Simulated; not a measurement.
# How long does CCSD(T) take for YHO2?

YHO2 has 4 atoms, and is taken here with a charge of −1 and with spin multiplicity 2. A run at the CCSD(T)/def2-TZVPD level (129 basis functions) took 31 s, on 4 threads of an AMD EPYC 7B13 (Zen 3), building on an earlier run.

Neighbour distances: Y–O 2.00 Å, O–O 1.50 Å, Y–H 2.01 Å. Single points, computed with an electronic-structure code. Settings: def2-TZVPD (129 functions); unrestricted; core potential. Hardware for each run: 4 threads of an AMD EPYC 7B13 (Zen 3).
- PBE-D4 (no search from other starts; started from an earlier run): 1.2 s; energy −189.28983 hartree
- r²SCAN-D4 (no search from other starts; started from an earlier run): 2.6 s; energy −189.37251 hartree
- PBE0-D4: 1.6 s; energy −189.25453 hartree
- CCSD(T) (2 frozen orbitals; no search from other starts; started from an earlier run): 31 s; energy −188.98891 hartree, correlation energy −0.76873 hartree

No ratio to PBE-D4 is drawn for r²SCAN-D4, PBE0-D4 or CCSD(T), because of different settings or a start from an earlier run. The highest filled level lies above zero in at least one run, where the extra charge is then held only by the finite basis.

The CCSD(T) run was launched with `dft run in.yaml --threads 4 --pin off --events-out ev --progress --plain --max-ram 3916MiB`.

Times are wall-clock times, each measured once on a host shared with other jobs, which makes it rough. The program was a development build of December 2026, and later builds may differ in speed. Unless noted, its times include a search for a lower state from other starts. Results belong to these settings; their convergence is not shown here.
